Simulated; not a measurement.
# What PBE and PBE0 cost for C63H35F3O

C63H35F3O (SMILES COc1ccc(-c2ccc(C#Cc3ccc(C#Cc4ccc(C#Cc5ccc(C#Cc6ccc(C#Cc7ccc(C#Cc8ccc(C(F)=C(F)F)cc8)cc7)cc6)cc5)cc4)cc3)cc2)cc1) has 102 atoms, and is taken here as neutral and with spin multiplicity 3, which need not be its ground state. A run at the PBE0-D4/def2-TZVP level (2287 basis functions) finished in 1.8 min, on one NVIDIA H100 GPU and 11 threads of an AMD EPYC 7R13 (Zen 3). Every run below took under five minutes.

Neighbour distances: C–F 1.31 to 1.35 Å, C–O 1.35 to 1.41 Å, C–C 1.23 to 1.48 Å, C–H 1.09 to 1.11 Å. Single points, computed with an electronic-structure code. Settings: def2-TZVP (2287 functions); unrestricted; no search from other starts; density fitting. Hardware for each run: one NVIDIA H100 GPU and 11 threads of an AMD EPYC 7R13 (Zen 3).

| Method | Energy (hartree) | Wall time | Notes |
| --- | --- | --- | --- |
| PBE-D4 | −2793.86771 | 45 s | started from an earlier run |
| PBE0-D4 | −2793.98088 | 1.8 min |  |

No ratio is drawn from the two times, since the runs differ in settings.

The PBE0-D4 run was launched with `dft run in.yaml --threads 11 --pin off --events-out ev --progress --plain --max-ram 174080MiB --backend cuda --devices 0, --max-vram 75GiB`.

Times are wall-clock times, each measured once on a host shared with other jobs, which makes it rough. The times of the program are those of a development build of December 2026. The results hold for the settings shown, and need not be converged.
